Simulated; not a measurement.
# Timings for Si4H4O: r²SCAN and PBE0

Si4H4O (SMILES O1[SiH]=[Si]=[SiH][SiH2]1) has 9 atoms, and is taken here as neutral and with spin multiplicity 3, which need not be its ground state. A run at the PBE0/def2-TZVPD level (248 basis functions) needed 18 s, on 2 threads of an Intel Xeon 6975P-C (Granite Rapids).

Neighbour distances: Si–Si 2.24 to 2.35 Å, Si–O 1.66 to 1.70 Å, Si–H 1.49 Å. Single point, run with an electronic-structure code. Settings: def2-TZVPD (248 functions); unrestricted. PBE0 took 18 s on 2 threads of an Intel Xeon 6975P-C (Granite Rapids). Result: energy −1235.06943 hartree.

Another geometry was used too. Neighbour distances: Si–Si 2.26 to 2.28 Å, Si–O 1.64 to 1.65 Å, Si–H 1.46 to 1.49 Å. Single point, computed with an electronic-structure code. Settings: def2-SVP (106 functions); unrestricted; no search from other starts. r²SCAN-D4 took 2.9 s on 2 threads of an Intel Xeon 6975P-C (Granite Rapids). Result: energy −1234.97813 hartree.

The PBE0/def2-TZVPD run was launched with `dft run input.yaml --threads 2 --pin off --max-ram 4350MiB --events-out events.jsonl --progress --plain --runs-dir runs`.

Each time is the wall time of a single run on a host shared with other jobs, which makes it rough. The times of the program are those of a development build of December 2026. Unless noted, its times include a search for a lower state from other starts. Results belong to these settings; their convergence is not shown here.
